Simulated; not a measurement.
# K3Sr at 2 levels of theory: results, times and hardware

The system is a crystal of composition K3Sr. A relaxation of cell and atoms at the r²SCAN level (4 atoms, 8×8×8 k mesh) finished in 79 s, on 1 thread of an Intel Xeon 6975P-C (Granite Rapids). Every run below took under five minutes.

Starting cell: 4 atoms, space group Pm-3m, edges of 6.084 Å, angles of 90°, 56.30 Å³ per atom. Relaxations of cell and atoms, run with an electronic-structure code. Settings: an 8×8×8 k mesh; no spin polarisation.

| Method | Basis | Relaxed volume (Å³/atom) | Gap (eV) | Wall time | Hardware |
| --- | --- | --- | --- | --- | --- |
| PBE | PAW, 420 eV | 68.22 | none | 1.8 min | 1 thread, Arm Neoverse N1 |
| r²SCAN | PAW, 500 eV | 70.65 | none | 79 s | 1 thread, Intel Xeon 6975P-C (Granite Rapids) |

No cost ratio is given, since the runs differ in hardware and settings.

The r²SCAN run was launched with `dft run input.yaml --threads 1 --pin off --max-ram 2560MiB --backend cpu --events-out ev --progress --plain --runs-dir out`.

Each time is the wall time of a single run on a shared host, where other jobs can slow it. The times of the program are those of a development build of December 2026. The results hold for the settings shown, and need not be converged.
